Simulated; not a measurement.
Timings for CH4BClSi: r²SCAN and PBE0

CH4BClSi (SMILES B=C[SiH2]Cl) has 8 atoms, and is taken here as neutral and with spin multiplicity 3, which need not be its ground state. A run at the PBE0/def2-TZVPD level (199 basis functions) took 18 s, on 2 threads of an Intel Xeon at 2.5 GHz (Skylake/Cascade Lake).

Neighbour distances include: Si–Cl 2.09 Å, Si–C 1.84 Å, B–C 1.38 Å, Si–H 1.48 Å. Single point, computed with an electronic-structure code. Settings: def2-TZVPD (199 functions); unrestricted. PBE0 took 18 s on 2 threads of an Intel Xeon at 2.5 GHz (Skylake/Cascade Lake). Result: energy −814.61674 hartree.

Another geometry was used too. Neighbour distances include: Si–Cl 2.03 Å, Si–C 1.88 Å, B–C 1.38 Å, Si–H 1.46 Å. Single point, computed with an electronic-structure code. Settings: def2-SVP (84 functions); unrestricted; no search from other starts. r²SCAN-D4 took 4.2 s on 2 threads of an Intel Xeon at 2.5 GHz (Skylake/Cascade Lake). Result: energy −814.55070 hartree.

The PBE0/def2-TZVPD run was launched with:
    dft run input.yaml --threads 2 --pin off --max-ram 4350MiB --events-out events.jsonl --progress --plain --runs-dir runs

Each time is the wall time of a single run on a shared host, where other jobs can slow it. The times of the program are those of a development build of December 2026. Unless noted, its times include a search for a lower state from other starts. Results belong to these settings; their convergence is not shown here.
